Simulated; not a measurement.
# Timings for C2HFSi: r²SCAN and PBE0

C2HFSi (SMILES C#C[Si]F) has 5 atoms, and is taken here as neutral and with spin multiplicity 3, which need not be its ground state. A run at the PBE0/def2-TZVPD level (166 basis functions) needed 12 s, on 1 thread of an AMD EPYC 7R43 (Zen 3). Every run below took under a minute.

Neighbour distances: Si–F 1.64 Å, Si–C 1.86 Å, C–C 1.22 Å, C–H 1.08 Å. Single point, computed with an electronic-structure code. Settings: def2-TZVPD (166 functions); unrestricted. PBE0 took 12 s on 1 thread of an AMD EPYC 7R43 (Zen 3). Result: energy −465.79300 hartree.

Another geometry was used too. Neighbour distances: Si–F 1.64 Å, Si–C 1.86 Å, C–C 1.20 Å, C–H 1.05 Å. Single point, run with an electronic-structure code. Settings: def2-SVP (65 functions); unrestricted; no search from other starts. r²SCAN-D4 took 3.6 s on 1 thread of an AMD EPYC 7R43 (Zen 3). Result: energy −465.67151 hartree.

The PBE0/def2-TZVPD run was launched with `dft run input.yaml --threads 1 --pin off --max-ram 2610MiB --events-out events.jsonl --progress --plain --runs-dir runs`.

Each time is the wall time of a single run on a host shared with other jobs, which makes it rough. The program was a development build of December 2026, and later builds may differ in speed. Unless noted, its times include a search for a lower state from other starts. Results belong to these settings; their convergence is not shown here.
